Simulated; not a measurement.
# What r²SCAN and CCSD(T) cost for C4H6BCl

C4H6BCl (SMILES BC=CC=CCl) has 12 atoms, and is taken here as neutral and with spin multiplicity 1. A run at the CCSD(T)/def2-SVP level (118 basis functions) finished in 32 s, on 2 threads of an AMD EPYC (Zen 3). Every run below took under a minute.

Neighbour distances include: C–Cl 1.73 Å, C–C 1.35 to 1.45 Å, B–C 1.53 Å, C–H 1.09 to 1.10 Å. Single points, computed with an electronic-structure code. Hardware for each run: 2 threads of an AMD EPYC (Zen 3).
- MP2 (def2-TZVPP, 281 functions; 10 frozen orbitals): 23 s; energy −640.09958 hartree, correlation energy −0.92508 hartree
- CCSD(T) (def2-SVP, 118 functions; 10 frozen orbitals): 32 s; energy −639.64906 hartree, correlation energy −0.83199 hartree

No ratio is drawn from the two times, since the runs differ in settings.

Another geometry was used too. Neighbour distances include: C–Cl 1.71 Å, C–C 1.34 to 1.44 Å, B–C 1.54 Å, C–H 1.08 to 1.09 Å. Single point, run with an electronic-structure code. Settings: def2-SVP (118 functions); no search from other starts. r²SCAN-D4 took 5.1 s on 2 threads of an AMD EPYC (Zen 3). Result: energy −640.60333 hartree, HOMO–LUMO gap 3.26 eV.

The CCSD(T)/def2-SVP run was launched with `dft run input.yaml --threads 2 --pin off --max-ram 5220MiB --events-out events.jsonl --progress --plain --runs-dir runs`.

Each time is the wall time of a single run on a shared host, where other jobs can slow it. The program was a development build of December 2026, and later builds may differ in speed. Unless noted, its times include a search for a lower state from other starts. The results hold for the settings shown, and need not be converged.
